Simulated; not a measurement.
# C4H12CuN2P: results and run times by method

C4H12CuN2P has 20 atoms, and is taken here with a charge of −1 and with spin multiplicity 2. A run at the B2PLYP/def2-SVP level (193 basis functions) took 44 s, on 4 threads of an Arm Neoverse N1, building on an earlier run. Every run below took under a minute.

Neighbour distances include: Cu–P 2.13 Å, Cu–N 2.04 Å, Cu–C 2.44 Å, C–N 1.34 to 1.44 Å. Single points, computed with an electronic-structure code. Settings: def2-SVP (193 functions); unrestricted; no search from other starts. Each one ran with 4 threads of an Arm Neoverse N1.

| Method | Energy (hartree) | Wall time | Notes |
| --- | --- | --- | --- |
| PBE-D4 | −2249.71785 | 12 s | started from an earlier run |
| PBE0-D4 | −2249.76917 | 40 s |  |
| B2PLYP | −2249.66015 | 44 s | 20 frozen orbitals; started from an earlier run |

No ratio to PBE-D4 is drawn for PBE0-D4 or B2PLYP, because of different settings or a start from an earlier run. The highest filled level lies above zero in at least one run, where the extra charge is then held only by the finite basis.

The B2PLYP run was launched with `dft run in.yaml --threads 4 --pin off --events-out ev --progress --plain --max-ram 4787MiB`.

Each time is the wall time of a single run on a shared host, where other jobs can slow it. The times of the program are those of a development build of December 2026. Results belong to these settings; their convergence is not shown here.
